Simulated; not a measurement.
# Timings for ZnBr2: PBE, HSE06 and more

The system is a crystal of composition ZnBr2. A run at the HSE06 level (6 atoms, 6×6×2 k mesh) finished in 33 min, on 1 thread of an Intel Xeon at 2.7 GHz.

Cell: 6 atoms, space group P6_3mc, edges of 3.799, 3.799 and 14.422 Å, angles of 90°, 90° and 120°, 30.05 Å³ per atom. Single points, run with an electronic-structure code. Settings: a 6×6×2 k mesh; no spin polarisation. Each run used 1 thread of an Intel Xeon at 2.7 GHz.

| Method | Basis | Gap (eV) | Pressure (GPa) | Largest force (eV/Å) | Wall time | Notes |
| --- | --- | --- | --- | --- | --- | --- |
| PBE | PAW, 420 eV | 3.24 | – | – | 33 s | started from an earlier run; also bands on a path |
| r²SCAN | PAW, 500 eV | 3.90 | −1.3 | 0.159 | 12 s | also forces and stress |
| HSE06 | PAW, 420 eV | 4.51 | −0.9 | 0.160 | 33 min | also forces, stress, bands on a path, DOS, populations and fields on a grid |

No ratio to PBE is drawn for r²SCAN or HSE06, since the runs differ in settings. The gap is 1.27 eV wider with HSE06 than with PBE.

The HSE06 run was launched with `dft run input.yaml --threads 1 --pin off --max-ram 2560MiB --backend cpu --events-out ev --progress --plain --runs-dir out`.

Times are wall-clock times, each measured once on a host shared with other jobs, which makes it rough. The program was a development build of December 2026, and later builds may differ in speed. Gaps are read on the k mesh, which can miss the band edges. Results belong to these settings; their convergence is not shown here.
